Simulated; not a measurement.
# CH2GeKLiO at 2 levels of theory: results, times and hardware

CH2GeKLiO has 7 atoms, and is taken here as neutral and with spin multiplicity 1. A run at the r²SCAN-D4/def2-SVP level (103 basis functions) needed 2.9 s, on 2 threads of an Arm Neoverse V1. Every run below took under ten seconds.

Neighbour distances include: K–Ge 3.19 Å, Ge–O 2.02 Å, Ge–C 1.99 Å, K–O 2.47 Å. Single points, computed with an electronic-structure code. Each run used 2 threads of an Arm Neoverse V1.
- r²SCAN-D4 (def2-SVP, 103 functions; no search from other starts): 2.9 s; energy −2798.35680 hartree
- HF (STO-3G, 48 functions): 0.34 s; energy −2764.46632 hartree

No cost ratio is given, since the runs differ in settings.

The r²SCAN-D4/def2-SVP run was launched with `dft run input.yaml --threads 2 --pin off --max-ram 4350MiB --events-out events.jsonl --progress --plain --runs-dir runs`.

Each time is the wall time of a single run on a host shared with other jobs, which makes it rough. The times of the program are those of a development build of December 2026. Unless noted, its times include a search for a lower state from other starts. The results hold for the settings shown, and need not be converged.
